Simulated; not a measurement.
# The cost of calculations on ZrGa3

The system is a crystal of composition ZrGa3. A relaxation of cell and atoms at the r²SCAN level (4 atoms, 12×12×12 k mesh) finished in 66 s, on 1 thread of an Intel Xeon 6975P-C (Granite Rapids).

Starting cell: 4 atoms, space group Pm-3m, edges of 4.072 Å, angles of 90°, 16.88 Å³ per atom. Relaxations of cell and atoms, computed with an electronic-structure code. Settings: a 12×12×12 k mesh; no spin polarisation.
- PBE (plane waves to 420 eV with PAW; also fields on a grid): 62 s on 1 thread of an Arm Neoverse V2; relaxed volume 17.57 Å³/atom, no gap
- r²SCAN (plane waves to 500 eV with PAW): 66 s on 1 thread of an Intel Xeon 6975P-C (Granite Rapids); relaxed volume 17.12 Å³/atom, no gap

No cost ratio is given, since the runs differ in hardware and settings.

The r²SCAN run was launched with `dft run input.yaml --threads 1 --pin off --max-ram 2560MiB --backend cpu --events-out ev --progress --plain --runs-dir out`.

Times are wall-clock times, each measured once on a host shared with other jobs, which makes it rough. The times of the program are those of a development build of December 2026. Results belong to these settings; their convergence is not shown here.
